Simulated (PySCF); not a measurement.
# C5H7NOS at 2 levels of theory: results, times and hardware

C5H7NOS (SMILES COC(=S)C(C)C#N) has 15 atoms, and is taken here as neutral and with spin multiplicity 1. A TDDFT calculation at the PBE0/def2-SVPD level (226 basis functions) needed 28 s in PySCF, on 1 thread of an Intel Xeon 6975P-C (Granite Rapids). Every run below took under a minute.

Neighbour distances include: C–S 1.63 Å, C–O 1.32 to 1.41 Å, C–N 1.14 Å, C–C 1.45 to 1.54 Å. TDDFT calculations with polarisability, computed with PySCF 2.14.0 (with in-house routines). Settings: density fitting. Each one ran with 1 thread of an Intel Xeon 6975P-C (Granite Rapids).
- OPBE (6-31++G**, 190 functions; 1 singlet; also fields on a grid): 42 s; lowest singlet excitation 3.25 eV, HOMO–LUMO gap 3.08 eV
- PBE0 (def2-SVPD, 226 functions; 6 singlets and 2 triplets): 28 s; lowest singlet excitation 3.34 eV, HOMO–LUMO gap 5.11 eV

No cost ratio is given, since the runs differ in settings.

Each time is the wall time of a single run on a host shared with other jobs, which makes it rough. Results belong to these settings; their convergence is not shown here.
